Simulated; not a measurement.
How long does r²SCAN take for C3H6I2?

C3H6I2 (SMILES CC(C)(I)I) has 11 atoms, and is taken here as neutral and with spin multiplicity 1. A run at the r²SCAN-D4/def2-SVP level (124 basis functions) needed 2.5 s, on 2 threads of an Arm Neoverse V2. Every run below took under ten seconds.

Neighbour distances: C–I 2.19 Å, C–C 1.51 Å, C–H 1.09 Å. Single points, run with an electronic-structure code. Hardware for each run: 2 threads of an Arm Neoverse V2.

Method     Basis                     Energy (hartree)  Wall time  Notes
r²SCAN-D4  def2-SVP (124 functions)  −713.40222        2.5 s      no search from other starts; core potential
HF         STO-3G (75 functions)     −13817.09822      0.90 s

No ratio is drawn from the two times, since the runs differ in settings.

The r²SCAN-D4/def2-SVP run was launched with:
    dft run input.yaml --threads 2 --pin off --max-ram 4350MiB --events-out events.jsonl --progress --plain --runs-dir runs

Times are wall-clock times, each measured once on a host shared with other jobs, which makes it rough. The program was a development build of December 2026, and later builds may differ in speed. Unless noted, its times include a search for a lower state from other starts. The results hold for the settings shown, and need not be converged.
